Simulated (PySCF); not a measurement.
# Eu2O3 at 4 levels of theory: results, times and hardware

Eu2O3 has 5 atoms, and is taken here as neutral and with spin multiplicity 1. A run at the PBE0 level (108 basis functions) finished in 10 s in PySCF, on 2 threads of an Arm Neoverse N1, building on an earlier run. Every run below took under a minute.

Neighbour distances: Eu–Eu 4.14 Å, Eu–O 1.88 to 2.12 Å. Single points with forces, run with PySCF 2.14.0. Settings: Eu lcecp-1-SVP with ECP52, O def2-SVP (108 functions); density fitting; 6 f electrons in the core, outside the multiplicity; started from an earlier run. Hardware for each run: 2 threads of an Arm Neoverse N1.
- PBE: 12 s; energy −296.07789 hartree, HOMO–LUMO gap 1.72 eV, dipole 11.52 D
- HF: 7.1 s; energy −294.22615 hartree, HOMO–LUMO gap 8.56 eV, dipole 15.66 D
- PBE0: 10 s; energy −295.99857 hartree, HOMO–LUMO gap 3.61 eV, dipole 12.76 D
- ωB97X: 15 s; energy −296.17767 hartree, HOMO–LUMO gap 7.46 eV, dipole 13.60 D

No ratio to PBE is drawn for PBE0 or ωB97X, because of a start from an earlier run.

The PBE0 run was launched with `OMP_NUM_THREADS=2 python run.py`.

Each time is the wall time of a single run on a shared host, where other jobs can slow it. The results hold for the settings shown, and need not be converged.
